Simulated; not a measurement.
# Sc3As at 2 levels of theory: results, times and hardware

The system is a crystal of composition Sc3As. A run at the r²SCAN level (16 atoms, 6×4×6 k mesh) finished in 2.1 min, on 1 thread of an Intel Xeon 6975P-C (Granite Rapids). Every run below took under five minutes.

Cell: 16 atoms, space group Pnma, edges of 6.910, 8.630 and 5.850 Å, angles of 90°, 21.81 Å³ per atom. Single points with forces and stress, computed with an electronic-structure code. Settings: a 6×4×6 k mesh; no spin polarisation. Each run used 1 thread of an Intel Xeon 6975P-C (Granite Rapids).
- PBE (plane waves to 420 eV with PAW; also bands on a path, DOS, populations and fields on a grid): 4.2 min; no gap, pressure 0.0 GPa, largest force 0.008 eV/Å
- r²SCAN (plane waves to 500 eV with PAW): 2.1 min; no gap, pressure −0.4 GPa, largest force 0.089 eV/Å

No ratio is drawn from the two times, since the runs differ in settings.

The r²SCAN run was launched with `dft run input.yaml --threads 1 --pin off --max-ram 2560MiB --backend cpu --events-out ev --progress --plain --runs-dir out`.

Times are wall-clock times, each measured once on a shared host, where other jobs can slow it. The program was a development build of December 2026, and later builds may differ in speed. Results belong to these settings; their convergence is not shown here.
